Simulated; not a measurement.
The cost of calculations on BAs

BAs has 2 atoms, and is taken here as neutral and with spin multiplicity 1. A run at the CCSD(T)/def2-QZVPP level (146 basis functions) finished in 60 s, on 1 thread of an Arm Neoverse V2. Every run below took under five minutes.

Neighbour distances: B–As 1.80 Å. Single points, computed with an electronic-structure code. Settings: unrestricted. Each run used 1 thread of an AMD EPYC.

Method   Basis                       Energy (hartree)  Correlation energy (hartree)  Wall time  Notes
BLYP     aug-cc-pVDZ (59 functions)  −2260.58817       –                             26 s
PBE      aug-cc-pVDZ (59 functions)  −2260.16805       –                             17 s
r²SCAN   aug-cc-pVDZ (59 functions)  −2260.52016       –                             44 s
HF       aug-cc-pVDZ (59 functions)  −2258.74001       –                             12 s
B3LYP    aug-cc-pVDZ (59 functions)  −2260.58824       –                             27 s
PBE0     aug-cc-pVDZ (59 functions)  −2260.23564       –                             17 s
ωB97M-V  aug-cc-pVDZ (59 functions)  −2260.40643       –                             33 s
B2PLYP   aug-cc-pVDZ (59 functions)  −2260.09713       –                             22 s       15 frozen orbitals
MP2      cc-pVDZ (41 functions)      −2258.88325       −0.14583                      17 s       no frozen orbitals; also forces
RPA@PBE  aug-cc-pVDZ (59 functions)  −2258.98407       −0.27304                      26 s       15 frozen orbitals

No ratio to PBE/aug-cc-pVDZ is drawn for the higher levels, because of different settings or searches for a lower state. ⟨S²⟩ of the unrestricted determinant reaches 1.33, against 0.00 for a pure spin state.

Another geometry was used too. Neighbour distances: B–As 1.75 Å. Single points, computed with an electronic-structure code. Settings: def2-QZVPP (146 functions). Each run used 1 thread of an Arm Neoverse V2.

Method   Energy (hartree)  Correlation energy (hartree)  Wall time  Notes
PBE      −2260.24841       –                             40 s       unrestricted
CCSD(T)  −2259.01981       −0.27415                      60 s       15 frozen orbitals

No cost ratio is given, since the runs differ in settings. ⟨S²⟩ of the unrestricted determinant reaches 0.87, against 0.00 for a pure spin state.

The CCSD(T)/def2-QZVPP run was launched with:
    dft run in.yaml --threads 1 --pin off --events-out ev --progress --plain --max-ram 2393MiB

Each time is the wall time of a single run on a host shared with other jobs, which makes it rough. The times of the program are those of a development build of December 2026. Unless noted, its times include a search for a lower state from other starts. Results belong to these settings; their convergence is not shown here.
